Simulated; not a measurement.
How long does CCSD(T) take for C2H8N2Si?

C2H8N2Si (SMILES CN=CN[SiH3]) has 13 atoms, and is taken here as neutral and with spin multiplicity 1. A run at the CCSD(T)/def2-TZVPP level (278 basis functions) needed 3.7 min, on 4 threads of an Arm Neoverse V1. Every run below took under five minutes.

Neighbour distances include: Si–N 1.75 Å, C–N 1.26 to 1.43 Å, Si–H 1.48 to 1.49 Å, N–H 1.00 Å. Single points, computed with an electronic-structure code. Hardware for each run: 4 threads of an Arm Neoverse V1.

Method     Basis                       Energy (hartree)  Correlation energy (hartree)  HOMO–LUMO gap (eV)  Dipole (D)  Wall time  Notes
PBE-D4     def2-TZVPP (278 functions)  −479.72727        –                             5.05                2.14        2.9 s      also forces
r²SCAN-D4  def2-TZVPP (278 functions)  −479.97686        –                             5.50                2.22        5.5 s      also forces
PBE0-D4    def2-TZVPP (278 functions)  −479.77115        –                             7.28                –           3.2 s
ωB97M-V    def2-TZVPP (278 functions)  −480.00291        –                             11.17               2.32        13 s       also forces
ωB97X-V    def2-TZVPP (278 functions)  −480.00914        –                             11.66               –           8.5 s
B2PLYP     def2-TZVPP (278 functions)  −479.83137        –                             –                   –           6.5 s      9 frozen orbitals
MP2        def2-QZVPP (538 functions)  −479.27166        −0.93327                      –                   –           29 s       9 frozen orbitals
CCSD(T)    def2-TZVPP (278 functions)  −479.27771        −0.95765                      –                   –           3.7 min    9 frozen orbitals

On like hardware and at like settings, r²SCAN-D4/def2-TZVPP took about 1.9 times as long as PBE-D4/def2-TZVPP, and ωB97M-V/def2-TZVPP about 4.4 times. No ratio to PBE-D4/def2-TZVPP is drawn for the other higher levels, since the runs differ in settings.

The CCSD(T)/def2-TZVPP run was launched with:
    dft run in.yaml --threads 4 --pin off --events-out ev --progress --plain --max-ram 10444MiB

Each time is the wall time of a single run on a host shared with other jobs, which makes it rough. The program was a development build of December 2026, and later builds may differ in speed. Unless noted, its times include a search for a lower state from other starts. Results belong to these settings; their convergence is not shown here.
